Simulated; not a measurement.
# How long does r²SCAN take for Sr3F8?

The system is a slab of composition Sr3F8. A run at the r²SCAN level (11 atoms, 9×9×1 k mesh) finished in 51 s, on 1 thread of an Arm Neoverse V2.

Cell: 11 atoms, edges of 4.095, 4.095 and 26.701 Å, angles of 90°, 90° and 120°. Single points with forces and stress, computed with an electronic-structure code. Settings: a 9×9×1 k mesh; no spin polarisation. Hardware for each run: 1 thread of an Arm Neoverse V2.

| Method | Basis | Gap (eV) | Largest force (eV/Å) | Wall time | Notes |
| --- | --- | --- | --- | --- | --- |
| LDA | PAW, 420 eV | none | 0.820 | 40 s | also fields on a grid |
| r²SCAN | PAW, 500 eV | none | 0.856 | 51 s |  |

No ratio is drawn from the two times, since the runs differ in settings. The forces show that the atoms are well away from equilibrium.

The starting cell is the same as above. Relaxation of the atoms, computed with an electronic-structure code. Further output: fields on a grid. Settings: plane waves to 500 eV with PAW; a 9×9×1 k mesh; no spin polarisation. r²SCAN took 5.6 min on 1 thread of an Arm Neoverse V2. Result: no gap.

The r²SCAN (single point) run was launched with `dft run input.yaml --threads 1 --pin off --max-ram 3072MiB --backend cpu --events-out ev --progress --plain --runs-dir out`.

Times are wall-clock times, each measured once on a shared host, where other jobs can slow it. The times of the program are those of a development build of December 2026. The results hold for the settings shown, and need not be converged.
